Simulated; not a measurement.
# How long does HSE06 take for WS2?

The system is a periodic cell of composition WS2. A run at the HSE06 level (96 atoms, 1×1×1 shifted k mesh) finished in 60 s, on one NVIDIA H100 GPU and 4 threads of an AMD EPYC 7R13 (Zen 3). Every run below took under five minutes.

Cell: 96 atoms, space group P6_3/mmc, edges of 12.508, 12.508 and 12.165 Å, angles of 90°, 90° and 120°, 17.17 Å³ per atom. Single points with forces, run with an electronic-structure code. Settings: a 1×1×1 shifted k mesh; no spin polarisation. Each run used one NVIDIA H100 GPU and 4 threads of an AMD EPYC 7R13 (Zen 3).

| Method | Basis | Gap (eV) | Pressure (GPa) | Largest force (eV/Å) | Wall time | Notes |
| --- | --- | --- | --- | --- | --- | --- |
| PBE | PAW (an earlier set), 420 eV | 1.50 | – | 0.501 | 2.3 s |  |
| r²SCAN | PAW (an earlier set), 500 eV | 1.63 | 6.9 | 0.237 | 2.9 s | also stress |
| HSE06 | PAW (an earlier set), 420 eV | 2.08 | 4.3 | 0.028 | 60 s | also stress |

No ratio to PBE is drawn for r²SCAN or HSE06, since the runs differ in settings. From PBE to HSE06 the gap goes from 1.50 to 2.08 eV.

Times are wall-clock times, each measured once on a host shared with other jobs, which makes it rough. Other jobs may have used the GPU too. The times of the program are those of a development build of December 2026. Gaps are read on the k mesh, which can miss the band edges. Results belong to these settings; their convergence is not shown here.
